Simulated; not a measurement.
# C4H3ClN2S at 2 levels of theory: results, times and hardware

C4H3ClN2S (SMILES C=C(Cl)c1cnns1) has 11 atoms, and is taken here as neutral and with spin multiplicity 1. A run at the r²SCAN-D4/def2-SVP level (135 basis functions) needed 1.8 s, on 4 threads of an Arm Neoverse V2. Every run below took under ten seconds.

Neighbour distances include: C–Cl 1.74 Å, N–S 1.65 Å, C–S 1.72 Å, N–N 1.26 Å. Single points, run with an electronic-structure code. Hardware for each run: 4 threads of an Arm Neoverse V2.
- r²SCAN-D4 (def2-SVP, 135 functions; no search from other starts): 1.8 s; energy −1121.39234 hartree
- HF (STO-3G, 51 functions): 0.20 s; energy −1106.50749 hartree

No cost ratio is given, since the runs differ in settings.

The r²SCAN-D4/def2-SVP run was launched with `dft run input.yaml --threads 4 --pin off --max-ram 7830MiB --events-out events.jsonl --progress --plain --runs-dir runs`.

Times are wall-clock times, each measured once on a shared host, where other jobs can slow it. The program was a development build of December 2026, and later builds may differ in speed. Unless noted, its times include a search for a lower state from other starts. The results hold for the settings shown, and need not be converged.
